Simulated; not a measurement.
# Timings for C8H12O2: LDA, CCSD(T) and more

C8H12O2 (SMILES CC1(C)C(=O)C(C)(C)C1=O) has 22 atoms, and is taken here as neutral and with spin multiplicity 1. A run at the CCSD(T)/def2-TZVPP level (478 basis functions) finished in 73 s, on one NVIDIA H100 GPU and 5 threads of an AMD EPYC 7R13 (Zen 3).

Neighbour distances: C–O 1.19 Å, C–C 1.52 to 1.54 Å, C–H 1.09 Å. Single points, run with an electronic-structure code. Each run used one NVIDIA H100 GPU and 5 threads of an AMD EPYC 7R13 (Zen 3).

| Method | Basis | Energy (hartree) | Correlation energy (hartree) | HOMO–LUMO gap (eV) | Wall time | Notes |
| --- | --- | --- | --- | --- | --- | --- |
| LDA | def2-TZVPP (478 functions) | −458.70443 | – | 2.83 | 11 s |  |
| revPBE-D4 | def2-TZVPP (478 functions) | −462.61032 | – | 2.97 | 6.0 s |  |
| B97M-V | def2-TZVPP (478 functions) | −462.65385 | – | 3.58 | 8.5 s |  |
| r²SCAN-D4 | def2-TZVPP (478 functions) | −462.42640 | – | 3.36 | 7.5 s | also forces |
| CAM-B3LYP-D4 | def2-TZVPP (478 functions) | −462.47268 | – | 8.06 | 8.5 s |  |
| HSE06-D4 | def2-TZVPP (478 functions) | −462.13561 | – | 4.65 | 13 s |  |
| PBE0-D4 | def2-TZVPP (478 functions) | −462.16231 | – | 5.44 | 8.5 s |  |
| B2PLYP | def2-TZVPP (478 functions) | −462.29706 | – | – | 16 s | 10 frozen orbitals |
| MP2 | def2-QZVPP (930 functions) | −461.74283 | −1.90902 | – | 18 s | 10 frozen orbitals |
| RPA@PBE | def2-TZVPP (478 functions) | −462.57416 | −2.86568 | – | 8.5 s | 10 frozen orbitals |
| CCSD(T) | def2-TZVPP (478 functions) | −461.74134 | −1.92782 | – | 73 s | 10 frozen orbitals |

No ratio to LDA/def2-TZVPP is drawn for the higher levels, because of different settings or a GPU on a shared host. A busy host probably lengthened several of these runs.

The CCSD(T)/def2-TZVPP run was launched with `dft run in.yaml --threads 5 --pin off --events-out ev --progress --plain --max-ram 66560MiB --backend cuda --devices 0, --max-vram 37GiB`.

Times are wall-clock times, each measured once on a host shared with other jobs, which makes it rough. Other jobs may have used the GPU too. The times of the program are those of a development build of December 2026. Unless noted, its times include a search for a lower state from other starts. Results belong to these settings; their convergence is not shown here.
